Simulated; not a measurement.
What PBE and CCSD(T) cost for CH3BF2

CH3BF2 has 7 atoms, and is taken here as neutral and with spin multiplicity 1. A run at the CCSD(T)/def2-TZVPP level (166 basis functions) needed 37 s, on 2 threads of an Arm Neoverse V1. Every run below took under a minute.

Neighbour distances include: C–F 1.36 Å, B–C 1.39 Å, F–H 0.93 Å, C–H 1.09 Å. No bond of normal length joins CH2BF and HF, which come within 1.80 Å. Single points, run with an electronic-structure code. Settings: def2-TZVPP (166 functions). Each run used 2 threads of an Arm Neoverse V1.

Method     Energy (hartree)  Correlation energy (hartree)  HOMO–LUMO gap (eV)  Wall time  Notes
PBE-D4     −264.17590        –                             –                   1.4 s
r²SCAN-D4  −264.33115        –                             –                   2.7 s
B3LYP-D4   −264.47642        –                             –                   1.7 s
PBE0-D4    −264.18242        –                             4.29                1.7 s
ωB97M-V    −264.37614        –                             –                   5.5 s
CCSD(T)    −264.00611        −0.81641                      –                   37 s       4 frozen orbitals

On like hardware and at like settings, r²SCAN-D4 took about 2.0 times as long as PBE-D4, ωB97M-V about 4.1 times and CCSD(T) about 27 times.

The CCSD(T) run was launched with:
    dft run in.yaml --threads 2 --pin off --events-out ev --progress --plain --max-ram 4352MiB

Each time is the wall time of a single run on a shared host, where other jobs can slow it. The program was a development build of December 2026, and later builds may differ in speed. Unless noted, its times include a search for a lower state from other starts. Results belong to these settings; their convergence is not shown here.
